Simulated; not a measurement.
SnSi2H5 at 2 levels of theory: results, times and hardware

SnSi2H5 (SMILES [SiH2]=[SiH][SnH2]) has 8 atoms, and is taken here as neutral and with spin multiplicity 2. A run at the r²SCAN-D4/def2-SVP level (87 basis functions) needed 3.9 s, on 2 threads of an Arm Neoverse V2. Every run below took under ten seconds.

Neighbour distances: Sn–Si 2.60 Å, Si–Si 2.25 Å, Sn–H 1.83 to 1.85 Å, Si–H 1.47 to 1.50 Å. Single points, run with an electronic-structure code. Settings: unrestricted. Each one ran with 2 threads of an Arm Neoverse V2.

Method     Basis                    Energy (hartree)  Wall time  Notes
r²SCAN-D4  def2-SVP (87 functions)  −796.01450        3.9 s      no search from other starts; core potential
HF         STO-3G (50 functions)    −6537.23027       1.2 s

No cost ratio is given, since the runs differ in settings.

The r²SCAN-D4/def2-SVP run was launched with:
    dft run input.yaml --threads 2 --pin off --max-ram 4350MiB --events-out events.jsonl --progress --plain --runs-dir runs

Each time is the wall time of a single run on a shared host, where other jobs can slow it. The times of the program are those of a development build of December 2026. Unless noted, its times include a search for a lower state from other starts. The results hold for the settings shown, and need not be converged.
